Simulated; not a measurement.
# CH2CaMgSi: results and run times by method

CH2CaMgSi has 6 atoms, and is taken here as neutral and with spin multiplicity 1. A run at the r²SCAN-D4/def2-SVP level (84 basis functions) took 4.2 s, on 1 thread of an Intel Xeon Platinum 8375C (Ice Lake). Every run below took under ten seconds.

Neighbour distances include: Ca–Si 3.01 Å, Ca–Mg 2.74 Å, Mg–Si 2.74 Å, Si–C 1.76 Å. Single points, computed with an electronic-structure code. Each run used 1 thread of an Intel Xeon Platinum 8375C (Ice Lake).
- r²SCAN-D4 (def2-SVP, 84 functions; no search from other starts): 4.2 s; energy −1205.90349 hartree
- HF (STO-3G, 38 functions): 0.47 s; energy −1190.99737 hartree

No cost ratio is given, since the runs differ in settings.

The r²SCAN-D4/def2-SVP run was launched with `dft run input.yaml --threads 1 --pin off --max-ram 2610MiB --events-out events.jsonl --progress --plain --runs-dir runs`.

Times are wall-clock times, each measured once on a host shared with other jobs, which makes it rough. The program was a development build of December 2026, and later builds may differ in speed. Unless noted, its times include a search for a lower state from other starts. Results belong to these settings; their convergence is not shown here.
